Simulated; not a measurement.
# GaN2H3IF at 2 levels of theory: results, times and hardware

GaN2H3IF (SMILES N[NH][Ga]([F])[I]) has 8 atoms, and is taken here as neutral and with spin multiplicity 3, which need not be its ground state. A run at the PBE0/def2-TZVPD level (254 basis functions) took 71 s, on 2 threads of an Arm Neoverse V1.

Neighbour distances include: Ga–I 2.46 Å, Ga–F 1.75 Å, Ga–N 1.81 Å, N–N 1.41 Å. Single point, run with an electronic-structure code. Settings: def2-TZVPD (254 functions); unrestricted; core potential. PBE0 took 71 s on 2 threads of an Arm Neoverse V1. Result: energy −2433.26808 hartree.

Another geometry was used too. Neighbour distances include: Ga–I 2.52 Å, Ga–F 1.79 Å, Ga–N 1.97 Å, N–N 1.39 Å. Single point, computed with an electronic-structure code. Settings: def2-SVP (115 functions); unrestricted; no search from other starts; core potential. r²SCAN-D4 took 6.0 s on 2 threads of an Arm Neoverse V1. Result: energy −2433.27270 hartree.

The PBE0/def2-TZVPD run was launched with `dft run input.yaml --threads 2 --pin off --max-ram 4350MiB --events-out events.jsonl --progress --plain --runs-dir runs`.

Each time is the wall time of a single run on a shared host, where other jobs can slow it. The program was a development build of December 2026, and later builds may differ in speed. Unless noted, its times include a search for a lower state from other starts. Results belong to these settings; their convergence is not shown here.
